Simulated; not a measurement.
What r²SCAN and CCSD(T) cost for CHS2

CHS2 (SMILES C1=[S+]S1) has 4 atoms, and is taken here with a charge of +1 and with spin multiplicity 1. A run at the CCSD(T)/def2-TZVPP level (129 basis functions) finished in 3.9 s, on 2 threads of an Arm Neoverse V1. Every run below took under ten seconds.

Neighbour distances: S–S 2.24 Å, C–S 1.65 Å, C–H 1.09 Å. Single points, computed with an electronic-structure code. Each one ran with 2 threads of an Arm Neoverse V1.

Method   Basis                       Energy (hartree)  Correlation energy (hartree)  HOMO–LUMO gap (eV)  Wall time  Notes
PBE0     def2-TZVPD (138 functions)  −834.43691        –                             3.82                2.2 s      also forces
CCSD(T)  def2-TZVPP (129 functions)  −833.73353        −0.54785                      –                   3.9 s      11 frozen orbitals

No cost ratio is given, since the runs differ in settings.

Another geometry was used too. Neighbour distances: S–S 2.23 Å, C–S 1.66 Å, C–H 1.08 Å. Single point, computed with an electronic-structure code. Settings: def2-SVP (55 functions); no search from other starts. r²SCAN-D4 took 0.72 s on 2 threads of an Arm Neoverse V1. Result: energy −834.35677 hartree.

The CCSD(T)/def2-TZVPP run was launched with:
    dft run input.yaml --threads 2 --pin off --max-ram 4350MiB --events-out events.jsonl --progress --plain --runs-dir runs

Times are wall-clock times, each measured once on a shared host, where other jobs can slow it. The program was a development build of December 2026, and later builds may differ in speed. Unless noted, its times include a search for a lower state from other starts. Results belong to these settings; their convergence is not shown here.
